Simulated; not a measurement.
# The cost of calculations on MgIn63P63

The system is a supercell of composition MgIn63P63. A run at the HSE06 level (127 atoms, 1×1×1 shifted k mesh) needed 2.1 min, on one NVIDIA H100 GPU and 4 threads of an AMD EPYC 7R13 (Zen 3). Every run below took under five minutes.

Cell: 127 atoms, edges of 16.711 Å, angles of 60°, 25.98 Å³ per atom. Single points with forces, computed with an electronic-structure code. Settings: a 1×1×1 shifted k mesh; no spin polarisation. Hardware for each run: one NVIDIA H100 GPU and 4 threads of an AMD EPYC 7R13 (Zen 3).

| Method | Basis | Gap (eV) | Largest force (eV/Å) | Wall time |
| --- | --- | --- | --- | --- |
| r²SCAN | PAW (an earlier set), 500 eV | 1.44 | 0.110 | 15 s |
| HSE06 | PAW (an earlier set), 420 eV | 1.86 | 0.195 | 2.1 min |

No cost ratio is given, since the runs differ in settings.

Times are wall-clock times, each measured once on a host shared with other jobs, which makes it rough. Other jobs may have used the GPU too. The program was a development build of December 2026, and later builds may differ in speed. Gaps lie between the cell's highest filled and lowest empty level on the k mesh. The results hold for the settings shown, and need not be converged.
